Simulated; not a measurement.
The cost of calculations on Sr2Br3

The system is a crystal of composition Sr2Br3. A run at the r²SCAN level (5 atoms, 8×8×6 k mesh) needed 7.5 min, on 1 thread of an Arm Neoverse N1. Every run below took under ten minutes.

Cell: 5 atoms, space group P-4m2, edges of 4.454, 4.454 and 8.376 Å, angles of 90°, 33.24 Å³ per atom. Single points with forces, stress, bands on a path, DOS, Bader charges and populations, computed with an electronic-structure code. Settings: an 8×8×6 k mesh; no spin polarisation. Each one ran with 1 thread of an Arm Neoverse N1.

Method  Basis        Gap (eV)  Pressure (GPa)  Largest force (eV/Å)  Wall time  Notes
PBE     PAW, 420 eV  none      0.0             0.004                 4.2 min
r²SCAN  PAW, 500 eV  none      −0.8            0.062                 7.5 min    also fields on a grid

No ratio is drawn from the two times, since the runs differ in settings.

The r²SCAN run was launched with:
    dft run input.yaml --threads 1 --pin off --max-ram 2560MiB --backend cpu --events-out ev --progress --plain --runs-dir out

Times are wall-clock times, each measured once on a host shared with other jobs, which makes it rough. The program was a development build of December 2026, and later builds may differ in speed. Results belong to these settings; their convergence is not shown here.
